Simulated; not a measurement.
# How long does r²SCAN take for CH5F2GeO?

CH5F2GeO has 10 atoms, and is taken here with a charge of +1 and with spin multiplicity 1. A run at the r²SCAN-D4/def2-SVP level (113 basis functions) finished in 0.99 s, on 2 threads of an Intel Xeon 6975P-C (Granite Rapids). Every run below took under ten seconds.

Neighbour distances include: Ge–O 1.65 Å, C–F 1.41 Å, F–H 0.95 Å, O–H 0.96 Å. No bond of normal length joins CH3F, HF and GeHO, which come within 2.47 Å. Single points, run with an electronic-structure code. Each one ran with 2 threads of an Intel Xeon 6975P-C (Granite Rapids).
- r²SCAN-D4 (def2-SVP, 113 functions; no search from other starts): 0.99 s; energy −2392.11060 hartree, HOMO–LUMO gap 5.42 eV
- HF (STO-3G, 43 functions): 0.16 s; energy −2361.77276 hartree

No cost ratio is given, since the runs differ in settings.

The r²SCAN-D4/def2-SVP run was launched with `dft run input.yaml --threads 2 --pin off --max-ram 4350MiB --events-out events.jsonl --progress --plain --runs-dir runs`.

Times are wall-clock times, each measured once on a shared host, where other jobs can slow it. The times of the program are those of a development build of December 2026. Unless noted, its times include a search for a lower state from other starts. The results hold for the settings shown, and need not be converged.
